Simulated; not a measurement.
CHBSi2 at 2 levels of theory: results, times and hardware

CHBSi2 (SMILES B1=C[Si]#[Si]1) has 5 atoms, and is taken here as neutral and with spin multiplicity 3, which need not be its ground state. A run at the r²SCAN-D4/def2-SVP level (69 basis functions) needed 8.8 s, on 1 thread of an Intel Xeon at 2.5 GHz (Skylake/Cascade Lake).

Neighbour distances include: Si–Si 2.26 Å, Si–C 1.98 Å, B–Si 1.95 Å, B–C 1.39 Å. Single points, computed with an electronic-structure code. Settings: unrestricted. Hardware for each run: 1 thread of an Intel Xeon at 2.5 GHz (Skylake/Cascade Lake).

Method     Basis                    Energy (hartree)  Wall time  Notes
r²SCAN-D4  def2-SVP (69 functions)  −642.05352        8.8 s      no search from other starts
HF         STO-3G (29 functions)    −633.34482        3.6 s

No ratio is drawn from the two times, since the runs differ in settings. ⟨S²⟩ of the unrestricted determinant reaches 2.28, against 2.00 for a pure spin state. A busy host probably lengthened the run of HF/STO-3G.

The r²SCAN-D4/def2-SVP run was launched with:
    dft run input.yaml --threads 1 --pin off --max-ram 2610MiB --events-out events.jsonl --progress --plain --runs-dir runs

Each time is the wall time of a single run on a shared host, where other jobs can slow it. The times of the program are those of a development build of December 2026. Unless noted, its times include a search for a lower state from other starts. Results belong to these settings; their convergence is not shown here.
